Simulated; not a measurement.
# What PBE and r²SCAN cost for Li2BaMg2Si2

The system is a crystal of composition Li2BaMg2Si2. A relaxation of cell and atoms at the r²SCAN level (7 atoms, 7×7×7 k mesh) finished in 54 s, on 2 threads of an Arm Neoverse V2. Every run below took under five minutes.

Starting cell: 7 atoms, space group R-3m, edges of 9.077 Å, angles of 29.2°, 22.52 Å³ per atom. Relaxations of cell and atoms, run with an electronic-structure code. Settings: no spin polarisation.

| Method | Basis | k mesh | Relaxed volume (Å³/atom) | Gap (eV) | Wall time | Hardware |
| --- | --- | --- | --- | --- | --- | --- |
| PBE | PAW, 420 eV | 12×12×12 | 22.52 | none | 2.5 min | 1 thread, Arm Neoverse V2 |
| r²SCAN | PAW (an earlier set), 500 eV | 7×7×7 | 22.53 | none | 54 s | 2 threads, Arm Neoverse V2 |

No ratio is drawn from the two times, since the runs differ in hardware and settings.

The r²SCAN run was launched with `dft run input.yaml --threads 2 --pin off --max-ram 5632MiB --backend cpu --events-out ev --progress --plain --runs-dir out`.

Each time is the wall time of a single run on a host shared with other jobs, which makes it rough. The times of the program are those of a development build of December 2026. The results hold for the settings shown, and need not be converged.
